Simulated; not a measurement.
# BSiH2OICl at 4 levels of theory: results, times and hardware

BSiH2OICl (SMILES ClBO[SiH]I) has 7 atoms, and is taken here as neutral and with spin multiplicity 2. A run at the CCSD(T)/def2-SVP level (100 basis functions) finished in 39 s, on 2 threads of an Arm Neoverse V1. Every run below took under a minute.

Neighbour distances include: Si–I 2.45 Å, B–Cl 1.78 Å, Si–O 1.69 Å, B–O 1.34 Å. Single points, computed with an electronic-structure code. Settings: unrestricted; core potential. Each one ran with 2 threads of an Arm Neoverse V1.

| Method | Basis | Energy (hartree) | Correlation energy (hartree) | Dipole (D) | Wall time | Notes |
| --- | --- | --- | --- | --- | --- | --- |
| PBE0 | def2-TZVPD (243 functions) | −1148.49051 | – | 0.38 | 20 s | also forces |
| MP2 | def2-TZVPP (224 functions) | −1147.12035 | −1.10692 | – | 11 s | 16 frozen orbitals |
| CCSD(T) | def2-SVP (100 functions) | −1146.26348 | −0.64442 | – | 39 s | 16 frozen orbitals |

No ratio to PBE0/def2-TZVPD is drawn for MP2/def2-TZVPP or CCSD(T)/def2-SVP, since the runs differ in settings.

Another geometry was used too. Neighbour distances include: Si–I 2.45 Å, B–Cl 1.73 Å, Si–O 1.62 Å, B–O 1.31 Å. Single point, run with an electronic-structure code. Settings: def2-SVP (100 functions); unrestricted; no search from other starts; core potential. r²SCAN-D4 took 3.9 s on 2 threads of an Arm Neoverse V1. Result: energy −1148.48085 hartree.

The CCSD(T)/def2-SVP run was launched with `dft run input.yaml --threads 2 --pin off --max-ram 4350MiB --events-out events.jsonl --progress --plain --runs-dir runs`.

Each time is the wall time of a single run on a host shared with other jobs, which makes it rough. The times of the program are those of a development build of December 2026. Unless noted, its times include a search for a lower state from other starts. Results belong to these settings; their convergence is not shown here.
